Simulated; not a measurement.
# The cost of calculations on CHB2

CHB2 (SMILES B#C[BH+]) has 4 atoms, and is taken here with a charge of +1 and with spin multiplicity 1. A run at the r²SCAN-D4/def2-SVP level (47 basis functions) took 1.0 s, on 1 thread of an Arm Neoverse V1. Every run below took under ten seconds.

Neighbour distances: B–C 1.34 to 1.40 Å, B–H 1.15 Å. Single points, run with an electronic-structure code. Each one ran with 1 thread of an Arm Neoverse V1.

| Method | Basis | Energy (hartree) | Wall time | Notes |
| --- | --- | --- | --- | --- |
| r²SCAN-D4 | def2-SVP (47 functions) | −87.69189 | 1.0 s | no search from other starts |
| HF | STO-3G (16 functions) | −86.19190 | 0.10 s |  |

No cost ratio is given, since the runs differ in settings.

The r²SCAN-D4/def2-SVP run was launched with `dft run input.yaml --threads 1 --pin off --max-ram 2610MiB --events-out events.jsonl --progress --plain --runs-dir runs`.

Each time is the wall time of a single run on a shared host, where other jobs can slow it. The program was a development build of December 2026, and later builds may differ in speed. Unless noted, its times include a search for a lower state from other starts. Results belong to these settings; their convergence is not shown here.
